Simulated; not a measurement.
# C3H2Al: results and run times by method

C3H2Al (SMILES [CH2+]C#[C][Al]) has 6 atoms, and is taken here with a charge of +1 and with spin multiplicity 1. A run at the CCSD(T)/def2-TZVPP level (163 basis functions) took 40 s, on 1 thread of an Arm Neoverse V1.

Neighbour distances: Al–C 2.10 Å, C–C 1.26 to 1.34 Å, C–H 1.09 Å. Single points, computed with an electronic-structure code. Each one ran with 1 thread of an Arm Neoverse V1.

| Method | Basis | Energy (hartree) | Correlation energy (hartree) | HOMO–LUMO gap (eV) | Wall time | Notes |
| --- | --- | --- | --- | --- | --- | --- |
| PBE0 | def2-TZVPD (172 functions) | −357.32225 | – | 2.36 | 6.9 s | also forces |
| CCSD(T) | def2-TZVPP (163 functions) | −356.88886 | −0.53187 | – | 40 s | 8 frozen orbitals |

No cost ratio is given, since the runs differ in settings.

Another geometry was used too. Neighbour distances: Al–C 1.93 Å, C–C 1.26 to 1.33 Å, C–H 1.08 Å. Single point, run with an electronic-structure code. Settings: def2-SVP (70 functions); no search from other starts. r²SCAN-D4 took 1.6 s on 1 thread of an Arm Neoverse V1. Result: energy −357.26870 hartree.

The CCSD(T)/def2-TZVPP run was launched with `dft run input.yaml --threads 1 --pin off --max-ram 2610MiB --events-out events.jsonl --progress --plain --runs-dir runs`.

Each time is the wall time of a single run on a shared host, where other jobs can slow it. The times of the program are those of a development build of December 2026. Unless noted, its times include a search for a lower state from other starts. The results hold for the settings shown, and need not be converged.
